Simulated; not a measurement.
# What HF and r²SCAN cost for SnPNH6F

SnPNH6F has 10 atoms, and is taken here with a charge of +1 and with spin multiplicity 1. A run at the r²SCAN-D4/def2-SVP level (102 basis functions) finished in 2.0 s, on 2 threads of an Intel Xeon Platinum 8375C (Ice Lake).

Neighbour distances include: Sn–F 2.17 Å, P–N 1.62 Å, Sn–H 1.95 Å, P–H 1.36 to 1.38 Å. No bond of normal length joins SnHF and PNH5, which come within 2.17 Å. Single points, computed with an electronic-structure code. Each run used 2 threads of an Intel Xeon Platinum 8375C (Ice Lake).
- r²SCAN-D4 (def2-SVP, 102 functions; no search from other starts; core potential): 2.0 s; energy −713.35559 hartree, HOMO–LUMO gap 2.89 eV
- HF (STO-3G, 52 functions): 0.71 s; energy −6455.18608 hartree

No ratio is drawn from the two times, since the runs differ in settings.

The r²SCAN-D4/def2-SVP run was launched with `dft run input.yaml --threads 2 --pin off --max-ram 4350MiB --events-out events.jsonl --progress --plain --runs-dir runs`.

Times are wall-clock times, each measured once on a host shared with other jobs, which makes it rough. The times of the program are those of a development build of December 2026. Unless noted, its times include a search for a lower state from other starts. Results belong to these settings; their convergence is not shown here.
